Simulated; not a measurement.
# CHNSi2: results and run times by method

CHNSi2 (SMILES N#[Si]C=[Si]) has 5 atoms, and is taken here as neutral and with spin multiplicity 1. A run at the r²SCAN-D4/def2-SVP level (69 basis functions) took 0.88 s, on 1 thread of an Intel Xeon 6975P-C (Granite Rapids). Every run below took under ten seconds.

Neighbour distances: Si–N 1.56 Å, Si–C 1.78 to 1.84 Å, C–H 1.09 Å. Single points, computed with an electronic-structure code. Hardware for each run: 1 thread of an Intel Xeon 6975P-C (Granite Rapids).

| Method | Basis | Energy (hartree) | HOMO–LUMO gap (eV) | Wall time | Notes |
| --- | --- | --- | --- | --- | --- |
| r²SCAN-D4 | def2-SVP (69 functions) | −671.89846 | 1.42 | 0.88 s | no search from other starts |
| HF | STO-3G (29 functions) | −662.64323 | – | 0.12 s |  |

No ratio is drawn from the two times, since the runs differ in settings.

The r²SCAN-D4/def2-SVP run was launched with `dft run input.yaml --threads 1 --pin off --max-ram 2610MiB --events-out events.jsonl --progress --plain --runs-dir runs`.

Times are wall-clock times, each measured once on a shared host, where other jobs can slow it. The program was a development build of December 2026, and later builds may differ in speed. Unless noted, its times include a search for a lower state from other starts. The results hold for the settings shown, and need not be converged.
